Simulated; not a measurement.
# AlGe2H5 at 2 levels of theory: results, times and hardware

AlGe2H5 has 8 atoms, and is taken here as neutral and with spin multiplicity 1. A run at the r²SCAN-D4/def2-SVP level (107 basis functions) finished in 0.90 s, on 2 threads of an Intel Xeon 6975P-C (Granite Rapids). Every run below took under ten seconds.

Neighbour distances: Al–Ge 2.37 to 2.59 Å, Ge–H 1.62 to 1.85 Å, Al–H 1.81 to 1.90 Å. Single points, computed with an electronic-structure code. Hardware for each run: 2 threads of an Intel Xeon 6975P-C (Granite Rapids).

| Method | Basis | Energy (hartree) | HOMO–LUMO gap (eV) | Wall time | Notes |
| --- | --- | --- | --- | --- | --- |
| r²SCAN-D4 | def2-SVP (107 functions) | −4398.72697 | 3.43 | 0.90 s | no search from other starts |
| HF | STO-3G (50 functions) | −4345.21881 | – | 0.18 s |  |

No ratio is drawn from the two times, since the runs differ in settings.

The r²SCAN-D4/def2-SVP run was launched with `dft run input.yaml --threads 2 --pin off --max-ram 4350MiB --events-out events.jsonl --progress --plain --runs-dir runs`.

Times are wall-clock times, each measured once on a shared host, where other jobs can slow it. The program was a development build of December 2026, and later builds may differ in speed. Unless noted, its times include a search for a lower state from other starts. Results belong to these settings; their convergence is not shown here.
